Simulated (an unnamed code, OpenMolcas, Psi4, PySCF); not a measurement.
# What PBE and CCSD(T) cost for NHO2

NHO2 has 4 atoms, and is taken here with a charge of +1 and with spin multiplicity 2. A run at the CCSD(T)/def2-TZVP level (99 basis functions) took 84 s in the unnamed code, on 1 thread of an Arm Neoverse V1.

Neighbour distances: N–O 1.16 to 1.40 Å, O–H 0.97 Å. Single points, run with the unnamed code. Settings: unrestricted.

| Method | Basis | Energy (hartree) | Correlation energy (hartree) | Wall time | Hardware | Notes |
| --- | --- | --- | --- | --- | --- | --- |
| PBE | def2-TZVP (99 functions) | −205.19831 | – | 5.7 s | 1 thread, Arm Neoverse V1 |  |
| SVWN5 | def2-TZVP (99 functions) | −203.90085 | – | 3.9 s | 1 thread, Arm Neoverse V1 |  |
| r²SCAN | def2-TZVP (99 functions) | −205.29542 | – | 11 s | 1 thread, Arm Neoverse V1 |  |
| HF | def2-TZVP (99 functions) | −204.35427 | – | 6.3 s | 1 thread, Arm Neoverse V1 |  |
| HSE06 | def2-TZVP (99 functions) | −205.16064 | – | 8.1 s | 1 thread, Arm Neoverse V1 |  |
| PBE0 | def2-TZVP (99 functions) | −205.16898 | – | 8.1 s | 1 thread, Arm Neoverse V1 |  |
| ωB97M-V | def2-TZVP (99 functions) | −205.33008 | – | 48 s | 1 thread, Arm Neoverse V1 |  |
| PBE-QIDH | def2-TZVP (99 functions) | −205.12141 | – | 13 s | 1 thread, Arm Neoverse V1 | 3 frozen orbitals |
| MP2 | def2-TZVP (99 functions) | −204.97156 | −0.61729 | 7.5 s | 1 thread, Arm Neoverse V1 | 3 frozen orbitals |
| RPA@PBE | def2-TZVP (99 functions) | −205.29541 | −1.00416 | 12 s | 1 thread, Arm Neoverse V1 | 3 frozen orbitals |
| CCSD(T) | def2-TZVP (99 functions) | −205.02833 | −0.67405 | 84 s | 1 thread, Arm Neoverse V1 | 3 frozen orbitals |
| CCSDT | STO-3G (16 functions) | −201.83085 | −0.21467 | 0.70 s | 1 thread, Intel Xeon 6975P-C (Granite Rapids) | 3 frozen orbitals |
| CCSDT(Q) | STO-3G (16 functions) | −201.83279 | −0.21661 | 1.1 s | 1 thread, Intel Xeon 6975P-C (Granite Rapids) | 3 frozen orbitals |
| CCSDTQ | STO-3G (16 functions) | −201.83254 | −0.21636 | 60 s | 1 thread, Intel Xeon 6975P-C (Granite Rapids) | 3 frozen orbitals |
| full CI | STO-3G (16 functions) | −201.83270 | – | 6.9 s | 1 thread, Intel Xeon 6975P-C (Granite Rapids) | 3 frozen orbitals |

No ratio to PBE/def2-TZVP is drawn for the higher levels, because of different hardware or settings or searches for a lower state. ⟨S²⟩ of the unrestricted determinant reaches 0.93, against 0.75 for a pure spin state. MP2/def2-TZVP gives 92 % of the correlation energy of CCSD(T)/def2-TZVP. The T1 diagnostic reaches 0.058, so coupled cluster is less dependable here than usual.

The geometry is the same as above. Single points, computed with Psi4 1.11. Settings: def2-TZVP (99 functions); unrestricted.

| Method | Energy (hartree) | Correlation energy (hartree) | Notes |
| --- | --- | --- | --- |
| PBE | −205.19831 | – | also forces |
| r²SCAN | −205.29542 | – | also forces |
| HF | −204.35427 | – | also forces |
| HSE06 | −205.18746 | – | also forces |
| DSD-PBEP86 | −205.07310 | – | 3 frozen orbitals; density fitting for correlation |
| MP2 | −204.97156 | −0.61729 | 3 frozen orbitals |
| MP3 | −204.97261 | −0.61834 | 3 frozen orbitals |
| CCSD | −204.99615 | −0.64188 | 3 frozen orbitals |

MP2 gives 96 % of the correlation energy of CCSD. The T1 diagnostic reaches 0.071, so coupled cluster is less dependable here than usual.

The geometry is the same as above. Single points, computed with PySCF 2.14.0. Settings: STO-3G (16 functions); unrestricted. Each run used 1 thread of an Arm Neoverse V2.

| Method | Energy (hartree) | Correlation energy (hartree) | Notes |
| --- | --- | --- | --- |
| PBE | −202.38071 | – |  |
| r²SCAN | −202.51310 | – |  |
| HF | −201.61618 | – |  |
| B3LYP | −202.55035 | – |  |
| B2PLYP | −202.31384 | – | 3 frozen orbitals |
| MP2 | −201.77373 | −0.15755 | 3 frozen orbitals |
| CISD | −201.80128 | −0.18510 | 3 frozen orbitals |
| CCSD(T) | −201.82760 | −0.21142 | 3 frozen orbitals |
| CCSDT | −201.83085 | −0.21467 | 3 frozen orbitals |

⟨S²⟩ of the unrestricted determinant reaches 0.93, against 0.75 for a pure spin state. CCSDT lies 3.25 millihartree below CCSD(T). The T1 diagnostic reaches 0.058, so coupled cluster is less dependable here than usual.

The geometry is the same as above. Single points, run with OpenMolcas 26.06. Settings: def2-TZVP (99 functions); unrestricted. Hardware for each run: 1 thread of an Arm Neoverse V1.

| Method | Energy (hartree) |
| --- | --- |
| PBE | −205.19831 |
| r²SCAN | −205.29542 |
| HF | −204.35427 |
| B3LYP | −205.38346 |

The CCSD(T)/def2-TZVP run was launched with `dft run molecule.yaml --threads 1 --pin off --max-ram 3480MiB --events-out events.jsonl --progress --plain --runs-dir runs`.

Each time is the wall time of a single run on a host shared with other jobs, which makes it rough. The times of the unnamed code are those of a development build of December 2026. Unless noted, its times include a search for a lower state from other starts. The results hold for the settings shown, and need not be converged.
